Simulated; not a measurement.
CH4O4W at 11 levels of theory: results, times and hardware

CH4O4W (SMILES C[O][W](=[O])(=[O])[OH]) has 10 atoms, and is taken here as neutral and with spin multiplicity 1. A run at the CCSD(T)/def2-TZVPP level (267 basis functions) finished in 4.9 min, on 8 threads of an Arm Neoverse V2. Every run below took under ten minutes.

Neighbour distances: W–O 1.71 to 1.88 Å, C–O 1.41 Å, O–H 0.96 Å, C–H 1.09 Å. Single points, computed with an electronic-structure code. Settings: core potential. Hardware for each run: 8 threads of an Arm Neoverse V2.

Method     Basis                       Energy (hartree)  Correlation energy (hartree)  HOMO–LUMO gap (eV)  Dipole (D)  Wall time  Notes
LDA        def2-TZVPP (267 functions)  −406.26707        –                             4.77                –           1.4 s
revPBE-D4  def2-TZVPP (267 functions)  −408.86325        –                             4.82                –           1.5 s
B97M-V     def2-TZVPP (267 functions)  −408.77192        –                             5.36                –           7.5 s
r²SCAN-D4  def2-TZVPP (267 functions)  −408.74458        –                             5.26                2.72        3.6 s      also forces
BHLYP-D4   def2-TZVPP (267 functions)  −408.53594        –                             9.60                –           2.1 s
HSE06-D4   def2-TZVPP (267 functions)  −408.46677        –                             6.39                –           2.3 s
PBE0-D4    def2-TZVPP (267 functions)  −408.48279        –                             7.17                –           2.5 s
B2PLYP     def2-TZVPP (267 functions)  −408.53115        –                             –                   –           4.2 s      5 frozen orbitals
MP2        def2-QZVPP (486 functions)  −408.14720        −1.78804                      –                   –           13 s       5 frozen orbitals
RPA@PBE    def2-TZVPP (267 functions)  −408.61949        −2.38155                      –                   –           5.0 s      5 frozen orbitals
CCSD(T)    def2-TZVPP (267 functions)  −408.01133        −1.66893                      –                   –           4.9 min    5 frozen orbitals

With matching settings and hardware, B2PLYP/def2-TZVPP took about 2.9 times as long as LDA/def2-TZVPP, RPA@PBE/def2-TZVPP about 3.5 times and CCSD(T)/def2-TZVPP about 210 times. No ratio to LDA/def2-TZVPP is drawn for r²SCAN-D4/def2-TZVPP or MP2/def2-QZVPP, since the runs differ in settings.

The CCSD(T)/def2-TZVPP run was launched with:
    dft run in.yaml --threads 8 --pin off --events-out ev --progress --plain --max-ram 18278MiB

Each time is the wall time of a single run on a host shared with other jobs, which makes it rough. The times of the program are those of a development build of December 2026. Unless noted, its times include a search for a lower state from other starts. Results belong to these settings; their convergence is not shown here.
